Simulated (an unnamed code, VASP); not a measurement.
# The cost of calculations on Li16SrNb15O47

The system is a supercell of composition Li16SrNb15O47. A run at the HSE06 level (79 atoms, 1×1×1 k mesh) took 3.4 min in the unnamed code, on 8 threads of an Arm Neoverse V2, building on an earlier run.

Cell: 79 atoms, edges of 11.101 Å, angles of 55.7°, 11.04 Å³ per atom. Single points with forces, run with the unnamed code. Settings: a 1×1×1 k mesh; spin-polarised; total moment held. Each run used 8 threads of an Arm Neoverse V2.
- PBE (plane waves to 420 eV with PAW (an earlier set); started from an earlier run): 5.0 s; gap 0.90 eV, largest force 0.030 eV/Å, net moment 1.00 μB
- r²SCAN (plane waves to 500 eV with PAW (an earlier set)): 33 s; gap 1.44 eV, largest force 0.301 eV/Å, net moment 1.00 μB
- HSE06 (plane waves to 420 eV with PAW (an earlier set); started from an earlier run; also populations, field gradients and analysis of states): 3.4 min; gap 2.70 eV, largest force 0.862 eV/Å, net moment 1.00 μB

No ratio to PBE is drawn for r²SCAN or HSE06, since the runs differ in settings. From PBE to HSE06 the gap goes from 0.90 to 2.70 eV.

The cell is the same as above. Single points with forces, stress and populations, computed with VASP 6.6.1. Settings: a 1×1×1 k mesh; spin-polarised; total moment held.
- PBE (plane waves to 520 eV with PAW (Li_sv, Nb_sv, O, Sr_sv); also fields on a grid): largest force 0.075 eV/Å, net moment 1.00 μB
- r²SCAN (plane waves to 720 eV with PAW (Li_sv, Nb_sv, O, Sr_sv)): pressure −2.7 GPa, largest force 0.294 eV/Å, net moment 1.00 μB

The HSE06 run was launched with `dft run input.yaml --threads 8 --pin off --max-ram 18841MiB --backend cpu --events-out ev --progress --plain --runs-dir out`.

Each time is the wall time of a single run on a shared host, where other jobs can slow it. The unnamed code was a development build of December 2026, and later builds may differ in speed. With spin, its times can include a search for a lower state. Gaps lie between the cell's highest filled and lowest empty level on the k mesh. The 1×1×1 mesh is coarse, and a denser one would cost more. Results belong to these settings; their convergence is not shown here.
